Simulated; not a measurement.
# Timings for CH6GaInSi: HF and r²SCAN

CH6GaInSi has 10 atoms, and is taken here as neutral and with spin multiplicity 1. A run at the r²SCAN-D4/def2-SVP level (120 basis functions) needed 3.0 s, on 2 threads of an Intel Xeon Platinum 8375C (Ice Lake).

Neighbour distances include: In–Si 3.04 Å, Ga–Si 2.52 Å, Ga–C 2.14 Å, Si–H 1.52 to 1.54 Å. No bond of normal length joins CH5GaInSi and H, which come within 2.26 Å. Single points, computed with an electronic-structure code. Each run used 2 threads of an Intel Xeon Platinum 8375C (Ice Lake).

| Method | Basis | Energy (hartree) | HOMO–LUMO gap (eV) | Wall time | Notes |
| --- | --- | --- | --- | --- | --- |
| r²SCAN-D4 | def2-SVP (120 functions) | −2445.77245 | 1.78 | 3.0 s | no search from other starts; core potential |
| HF | STO-3G (65 functions) | −7910.04102 | – | 2.2 s |  |

No ratio is drawn from the two times, since the runs differ in settings.

The r²SCAN-D4/def2-SVP run was launched with `dft run input.yaml --threads 2 --pin off --max-ram 4350MiB --events-out events.jsonl --progress --plain --runs-dir runs`.

Times are wall-clock times, each measured once on a shared host, where other jobs can slow it. The times of the program are those of a development build of December 2026. Unless noted, its times include a search for a lower state from other starts. Results belong to these settings; their convergence is not shown here.
